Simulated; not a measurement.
# Timings for C2H7BSi: LDA, CCSD(T) and more

C2H7BSi (SMILES BC=C[SiH3]) has 11 atoms, and is taken here as neutral and with spin multiplicity 1. A run at the CCSD(T)/def2-TZVPP level (233 basis functions) took 7.1 min, on 2 threads of an Arm Neoverse V1. Every run below took under ten minutes.

Neighbour distances include: Si–C 1.87 Å, C–C 1.35 Å, B–C 1.54 Å, Si–H 1.49 Å. Single points, computed with an electronic-structure code. Hardware for each run: 2 threads of an Arm Neoverse V1.

| Method | Basis | Energy (hartree) | Correlation energy (hartree) | HOMO–LUMO gap (eV) | Dipole (D) | Wall time | Notes |
| --- | --- | --- | --- | --- | --- | --- | --- |
| LDA | def2-TZVPP (233 functions) | −392.52293 | – | 3.83 | – | 1.8 s |  |
| revPBE-D4 | def2-TZVPP (233 functions) | −394.68706 | – | 4.06 | – | 3.2 s |  |
| B97M-V | def2-TZVPP (233 functions) | −394.69773 | – | 4.49 | – | 13 s |  |
| r²SCAN-D4 | def2-TZVPP (233 functions) | −394.65981 | – | 4.50 | 0.87 | 6.5 s | also forces |
| CAM-B3LYP-D4 | def2-TZVPP (233 functions) | −394.70448 | – | 8.46 | – | 4.9 s |  |
| HSE06-D4 | def2-TZVPP (233 functions) | −394.48471 | – | 5.29 | – | 4.9 s |  |
| PBE0-D4 | def2-TZVPP (233 functions) | −394.49900 | – | 6.07 | – | 4.2 s |  |
| B2PLYP | def2-TZVPP (233 functions) | −394.53371 | – | – | – | 7.0 s | 8 frozen orbitals |
| MP2 | def2-QZVPP (451 functions) | −394.03416 | −0.58372 | – | – | 31 s | 8 frozen orbitals |
| RPA@PBE | def2-TZVPP (233 functions) | −394.38793 | −0.99740 | – | – | 7.0 s | 8 frozen orbitals |
| CCSD(T) | def2-TZVPP (233 functions) | −394.06221 | −0.62566 | – | – | 7.1 min | 8 frozen orbitals |

At the same numerical settings on the same kind of machine, B2PLYP/def2-TZVPP took about 4.0 times as long as LDA/def2-TZVPP, RPA@PBE/def2-TZVPP about 4.0 times and CCSD(T)/def2-TZVPP about 240 times. No ratio to LDA/def2-TZVPP is drawn for r²SCAN-D4/def2-TZVPP or MP2/def2-QZVPP, since the runs differ in settings.

The CCSD(T)/def2-TZVPP run was launched with `dft run in.yaml --threads 2 --pin off --events-out ev --progress --plain --max-ram 4352MiB`.

Each time is the wall time of a single run on a host shared with other jobs, which makes it rough. The times of the program are those of a development build of December 2026. Unless noted, its times include a search for a lower state from other starts. The results hold for the settings shown, and need not be converged.
